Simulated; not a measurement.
How long does PBE0 take for C3H9ClO3Sn?

C3H9ClO3Sn has 17 atoms, and is taken here with a charge of −1 and with spin multiplicity 2. A run at the PBE0-D4/def2-SVP level (173 basis functions) took 11 s, on 4 threads of an Intel Xeon at 2.5 GHz. Every run below took under a minute.

Neighbour distances: Sn–Cl 2.35 Å, Sn–O 1.96 Å, C–O 1.41 Å, C–H 1.10 to 1.11 Å. Single points, run with an electronic-structure code. Settings: def2-SVP (173 functions); unrestricted; no search from other starts; core potential. Each run used 4 threads of an Intel Xeon at 2.5 GHz.

Method   Energy (hartree)  Wall time  Notes
PBE-D4   −1018.96029       6.5 s      started from an earlier run
PBE0-D4  −1019.02068       11 s

No ratio is drawn from the two times, since the runs differ in settings. The highest filled level lies above zero in at least one run, where the extra charge is then held only by the finite basis.

The PBE0-D4 run was launched with:
    dft run in.yaml --threads 4 --pin off --events-out ev --progress --plain --max-ram 4787MiB

Each time is the wall time of a single run on a host shared with other jobs, which makes it rough. The program was a development build of December 2026, and later builds may differ in speed. Results belong to these settings; their convergence is not shown here.
